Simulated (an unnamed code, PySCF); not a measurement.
# The cost of calculations on C5H7N

C5H7N (SMILES C=C(C#N)CC) has 13 atoms, and is taken here as neutral and with spin multiplicity 1. A run at the CCSD(T)/def2-SVP level (119 basis functions) finished in 8.7 s in the unnamed code, on 4 threads of an Arm Neoverse V2.

Neighbour distances: C–N 1.16 Å, C–C 1.34 to 1.52 Å, C–H 1.09 to 1.10 Å. Single points, run with the unnamed code. Hardware for each run: 4 threads of an Arm Neoverse V2.

| Method | Basis | Energy (hartree) | Correlation energy (hartree) | Wall time | Notes |
| --- | --- | --- | --- | --- | --- |
| MP2 | def2-TZVPP (284 functions) | −248.93741 | −1.00626 | 4.5 s | 6 frozen orbitals |
| CCSD(T) | def2-SVP (119 functions) | −248.56731 | −0.91381 | 8.7 s | 6 frozen orbitals |

No cost ratio is given, since the runs differ in settings.

Another geometry was used too. Neighbour distances: C–N 1.15 Å, C–C 1.33 to 1.53 Å, C–H 1.08 to 1.09 Å. NMR calculation, computed with PySCF 2.14.0 (with in-house routines). Settings: pcSseg-1 (137 functions); density fitting; PBE0. Result: mean C shielding 97.6 ppm, mean H shielding 28.78 ppm, HOMO–LUMO gap 6.72 eV.

Another geometry was used too. Neighbour distances: C–N 1.15 Å, C–C 1.33 to 1.52 Å, C–H 1.08 to 1.10 Å. Single point, run with the unnamed code. Settings: def2-SVP (119 functions); no search from other starts. r²SCAN-D4 took 1.1 s on 4 threads of an Arm Neoverse V2. Result: energy −249.12030 hartree.

The CCSD(T)/def2-SVP run was launched with `dft run input.yaml --threads 4 --pin off --max-ram 8700MiB --events-out events.jsonl --progress --plain --runs-dir runs`.

Each time is the wall time of a single run on a shared host, where other jobs can slow it. The unnamed code was a development build of December 2026, and later builds may differ in speed. Unless noted, its times include a search for a lower state from other starts. Results belong to these settings; their convergence is not shown here.
